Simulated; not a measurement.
C5H7CuN2: results and run times by method

C5H7CuN2 has 15 atoms, and is taken here as neutral and with spin multiplicity 3, which need not be its ground state. A run at the PBE0-D4/def2-TZVP level (304 basis functions) needed 16 s, on one NVIDIA H100 GPU and 2 threads of an AMD EPYC 7R13 (Zen 3). Every run below took under five minutes.

Neighbour distances include: Cu–N 1.83 to 1.92 Å, C–N 1.35 Å, C–C 1.39 to 1.40 Å, N–H 1.02 Å. Single points, run with an electronic-structure code. Settings: unrestricted.

Method     Basis                      Energy (hartree)  Dipole (D)  Wall time  Hardware                                            Notes
PBE-D4     def2-TZVP (304 functions)  −1944.20892       –           16 s       1 × NVIDIA H100 + 2 threads, AMD EPYC 7R13 (Zen 3)  no search from other starts; started from an earlier run
r²SCAN-D4  def2-TZVP (304 functions)  −1944.63490       –           21 s       1 × NVIDIA H100 + 2 threads, AMD EPYC 7R13 (Zen 3)  no search from other starts; started from an earlier run
B3LYP      STO-3G (60 functions)      −1922.06614       1.29        88 s       2 threads, AMD EPYC 7R13 (Zen 3)                    also forces
PBE0-D4    def2-TZVP (304 functions)  −1944.20945       –           16 s       1 × NVIDIA H100 + 2 threads, AMD EPYC 7R13 (Zen 3)  no search from other starts

No ratio to PBE-D4/def2-TZVP is drawn for r²SCAN-D4/def2-TZVP, B3LYP/STO-3G or PBE0-D4/def2-TZVP, because of different hardware or settings or a start from an earlier run. ⟨S²⟩ of the unrestricted determinant reaches 3.00, against 2.00 for a pure spin state. A busy host probably lengthened the runs of PBE-D4/def2-TZVP, r²SCAN-D4/def2-TZVP and PBE0-D4/def2-TZVP.

The PBE0-D4/def2-TZVP run was launched with:
    dft run in.yaml --threads 2 --pin off --events-out ev --progress --plain --max-ram 32768MiB --backend cuda --devices 0, --max-vram 18GiB

Each time is the wall time of a single run on a host shared with other jobs, which makes it rough. Other jobs may have used the GPU too. The times of the program are those of a development build of December 2026. Unless noted, its times include a search for a lower state from other starts. The results hold for the settings shown, and need not be converged.
